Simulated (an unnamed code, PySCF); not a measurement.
# What LDA cost for C3H6BNO2

C3H6BNO2 (SMILES N#CCCB(O)O) has 13 atoms, and is taken here as neutral and with spin multiplicity 1. A run at the CCSD(T)/def2-SVP level (128 basis functions) finished in the unnamed code, on 2 threads of an Intel Xeon at 2.7 GHz.

Neighbour distances include: C–N 1.16 Å, B–O 1.36 Å, C–C 1.46 to 1.53 Å, B–C 1.58 Å. NMR calculations, computed with PySCF 2.14.0 (with in-house routines). Settings: pcSseg-1 (149 functions); density fitting. Hardware for each run: 1 thread of an Arm Neoverse V1.

| Method | Mean C shielding (ppm) | Mean H shielding (ppm) | HOMO–LUMO gap (eV) | Wall time |
| --- | --- | --- | --- | --- |
| LDA | 129.7 | 28.44 | 7.32 | 17 s |
| OPBE | 136.4 | 28.94 | 7.51 | 20 s |
| BHandHLYP | 132.9 | 29.20 | 11.64 | 11 s |
| CAM-B3LYP | 131.5 | 29.08 | 11.94 | 18 s |
| PBE0 | 133.8 | 29.00 | 9.68 | 13 s |

With matching settings and hardware, PBE0 took about 0.79 times as long as LDA. A ratio under one can come from fewer iterations or a quieter host.

Another geometry was used too. Neighbour distances include: C–N 1.16 Å, B–O 1.36 Å, C–C 1.46 to 1.54 Å, B–C 1.59 Å. Single points, computed with the unnamed code. Hardware for each run: 2 threads of an Intel Xeon at 2.7 GHz.

| Method | Basis | Energy (hartree) | Correlation energy (hartree) | Notes |
| --- | --- | --- | --- | --- |
| MP2 | def2-TZVPP (301 functions) | −347.47293 | −1.25352 | 7 frozen orbitals |
| CCSD(T) | def2-SVP (128 functions) | −346.90132 | −1.08764 | 7 frozen orbitals |

Another geometry was used too. Neighbour distances include: C–N 1.14 Å, B–O 1.35 Å, C–C 1.44 to 1.54 Å, B–C 1.61 Å. Single point, run with the unnamed code. Settings: def2-SVP (128 functions); no search from other starts. r²SCAN-D4 result: energy −347.63192 hartree.

The CCSD(T)/def2-SVP run was launched with `dft run input.yaml --threads 2 --pin off --max-ram 4350MiB --events-out events.jsonl --progress --plain --runs-dir runs`.

Times are wall-clock times, each measured once on a shared host, where other jobs can slow it. Results belong to these settings; their convergence is not shown here.
